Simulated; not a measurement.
# What PBE and CCSD(T) cost for BHOBr

BHOBr (SMILES [O-]BBr) has 4 atoms, and is taken here with a charge of −1 and with spin multiplicity 1. A run at the CCSD(T)/def2-TZVPPD level (151 basis functions) finished in 45 s, on 2 threads of an Intel Xeon at 2.5 GHz.

Neighbour distances: B–Br 2.23 Å, B–O 1.24 Å, B–H 1.21 Å. Single points, computed with an electronic-structure code. Settings: def2-TZVPPD (151 functions). Hardware for each run: 2 threads of an Intel Xeon at 2.5 GHz.
- PBE-D4: 2.2 s; energy −2674.51273 hartree
- r²SCAN-D4: 5.0 s; energy −2674.94726 hartree
- B3LYP-D4: 4.2 s; energy −2675.05766 hartree
- PBE0-D4: 3.6 s; energy −2674.60070 hartree, HOMO–LUMO gap 5.60 eV
- ωB97M-V: 10 s; energy −2674.84014 hartree
- CCSD(T) (11 frozen orbitals): 45 s; energy −2673.36971 hartree, correlation energy −0.66290 hartree

On like hardware and at like settings, r²SCAN-D4 took about 2.2 times as long as PBE-D4, ωB97M-V about 4.5 times and CCSD(T) about 20 times.

The CCSD(T) run was launched with `dft run in.yaml --threads 2 --pin off --events-out ev --progress --plain --max-ram 4352MiB`.

Each time is the wall time of a single run on a shared host, where other jobs can slow it. The program was a development build of December 2026, and later builds may differ in speed. Unless noted, its times include a search for a lower state from other starts. The results hold for the settings shown, and need not be converged.
